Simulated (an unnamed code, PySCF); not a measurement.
# How long does CCSD(T) take for C5H7NO2?

C5H7NO2 (SMILES COC1(C#N)CCO1) has 15 atoms, and is taken here as neutral and with spin multiplicity 1. A run at the CCSD(T)/def2-SVP level (147 basis functions) finished in 1.7 min in the unnamed code, on 2 threads of an Arm Neoverse V1.

Neighbour distances: C–O 1.38 to 1.45 Å, C–N 1.16 Å, C–C 1.49 to 1.54 Å, C–H 1.10 Å. Single points, computed with the unnamed code. Each one ran with 2 threads of an Arm Neoverse V1.
- MP2 (def2-TZVPP, 346 functions; 8 frozen orbitals): 24 s; energy −399.15291 hartree, correlation energy −1.47058 hartree
- CCSD(T) (def2-SVP, 147 functions; 8 frozen orbitals): 1.7 min; energy −398.50487 hartree, correlation energy −1.28437 hartree

No ratio is drawn from the two times, since the runs differ in settings.

Another geometry was used too. Neighbour distances: C–O 1.39 to 1.44 Å, C–N 1.14 Å, C–C 1.46 to 1.54 Å, C–H 1.09 Å. NMR calculation with field gradients, run with PySCF 2.14.0 (with in-house routines). Settings: pcSseg-1 (171 functions); density fitting; PBE0. Result: mean C shielding 111.7 ppm, mean H shielding 27.95 ppm, HOMO–LUMO gap 8.40 eV.

Neighbour distances: C–O 1.39 to 1.44 Å, C–N 1.14 Å, C–C 1.46 to 1.54 Å, C–H 1.09 Å. Single point, run with the unnamed code. Settings: def2-SVP (147 functions); no search from other starts. r²SCAN-D4 took 4.5 s on 2 threads of an Arm Neoverse V1. Result: energy −399.34964 hartree, HOMO–LUMO gap 6.27 eV.

The CCSD(T)/def2-SVP run was launched with `dft run input.yaml --threads 2 --pin off --max-ram 5220MiB --events-out events.jsonl --progress --plain --runs-dir runs`.

Each time is the wall time of a single run on a host shared with other jobs, which makes it rough. The unnamed code was a development build of December 2026, and later builds may differ in speed. Unless noted, its times include a search for a lower state from other starts. Results belong to these settings; their convergence is not shown here.
